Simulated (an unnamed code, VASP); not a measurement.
# What r²SCAN cost for PrNi2B2C

The system is a crystal of composition PrNi2B2C. A run at the r²SCAN level (6 atoms, 12×12×12 k mesh) finished in 38 s in the unnamed code, on 4 threads of an Arm Neoverse V2.

Cell: 6 atoms, space group I4/mmm, edges of 5.682 Å, angles of 142.1°, 142.1° and 54.7°, 11.47 Å³ per atom. Single point with forces, stress and populations, run with VASP 6.6.1. Settings: plane waves to 600 eV with PAW (B, C, Ni, Pr); a 10×10×10 k mesh; spin-polarised; revPBE. Result: no gap, pressure −0.3 GPa, largest force 0.033 eV/Å, net moment 2.24 μB.

A busy host probably lengthened the run of revPBE.

Another cell: 6 atoms, space group I4/mmm, edges of 5.643 Å, angles of 142.1°, 142.1° and 54.7°, 11.23 Å³ per atom. Single point with forces and stress, computed with the unnamed code. Settings: plane waves to 500 eV with PAW; a 12×12×12 k mesh; no spin polarisation. r²SCAN took 38 s on 4 threads of an Arm Neoverse V2. Result: no gap, pressure −5.2 GPa, largest force 0.093 eV/Å.

The r²SCAN run was launched with `dft run input.yaml --threads 4 --pin off --max-ram 7168MiB --backend cpu --events-out ev --progress --plain --runs-dir out`.

Each time is the wall time of a single run on a host shared with other jobs, which makes it rough. The times of the unnamed code are those of a development build of December 2026. Some runs may not have reached the lowest state. The results hold for the settings shown, and need not be converged.
